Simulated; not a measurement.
# How long does CCSD(T) take for C4H5ClN2O?

C4H5ClN2O (SMILES COc1cc(Cl)n[nH]1) has 13 atoms, and is taken here as neutral and with spin multiplicity 1. A run at the CCSD(T)/def2-SVP level (141 basis functions) needed 75 s, on 2 threads of an Intel Xeon at 2.5 GHz (Skylake/Cascade Lake). Every run below took under five minutes.

Neighbour distances include: C–Cl 1.73 Å, C–O 1.34 to 1.42 Å, N–N 1.36 Å, C–N 1.32 to 1.36 Å. Single points, run with an electronic-structure code. Hardware for each run: 2 threads of an Intel Xeon at 2.5 GHz (Skylake/Cascade Lake).

| Method | Basis | Energy (hartree) | Correlation energy (hartree) | Wall time | Notes |
| --- | --- | --- | --- | --- | --- |
| MP2 | def2-TZVPP (329 functions) | −799.20287 | −1.46577 | 37 s | 12 frozen orbitals |
| CCSD(T) | def2-SVP (141 functions) | −798.44746 | −1.25834 | 75 s | 12 frozen orbitals |

No cost ratio is given, since the runs differ in settings.

Another geometry was used too. Neighbour distances include: C–Cl 1.70 Å, C–O 1.34 to 1.41 Å, N–N 1.34 Å, C–N 1.32 to 1.35 Å. Single point, computed with an electronic-structure code. Settings: def2-SVP (141 functions); no search from other starts. r²SCAN-D4 took 5.1 s on 2 threads of an Intel Xeon at 2.5 GHz (Skylake/Cascade Lake). Result: energy −799.71622 hartree, HOMO–LUMO gap 5.59 eV.

The CCSD(T)/def2-SVP run was launched with `dft run input.yaml --threads 2 --pin off --max-ram 5220MiB --events-out events.jsonl --progress --plain --runs-dir runs`.

Times are wall-clock times, each measured once on a shared host, where other jobs can slow it. The times of the program are those of a development build of December 2026. Unless noted, its times include a search for a lower state from other starts. Results belong to these settings; their convergence is not shown here.
